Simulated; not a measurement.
# How long does r²SCAN take for CO2Zn?

CO2Zn has 4 atoms, and is taken here as neutral and with spin multiplicity 1. A run at the r²SCAN-D4/def2-SVP level (73 basis functions) took 2.0 s, on 1 thread of an Arm Neoverse V1.

Neighbour distances: Zn–C 2.29 Å, C–O 1.16 Å. Single points, run with an electronic-structure code. Hardware for each run: 1 thread of an Arm Neoverse V1.

| Method | Basis | Energy (hartree) | HOMO–LUMO gap (eV) | Wall time | Notes |
| --- | --- | --- | --- | --- | --- |
| r²SCAN-D4 | def2-SVP (73 functions) | −1967.44271 | 3.80 | 2.0 s | no search from other starts |
| HF | STO-3G (33 functions) | −1942.20693 | – | 1.5 s |  |

No ratio is drawn from the two times, since the runs differ in settings.

The r²SCAN-D4/def2-SVP run was launched with `dft run input.yaml --threads 1 --pin off --max-ram 2610MiB --events-out events.jsonl --progress --plain --runs-dir runs`.

Times are wall-clock times, each measured once on a shared host, where other jobs can slow it. The program was a development build of December 2026, and later builds may differ in speed. Unless noted, its times include a search for a lower state from other starts. The results hold for the settings shown, and need not be converged.
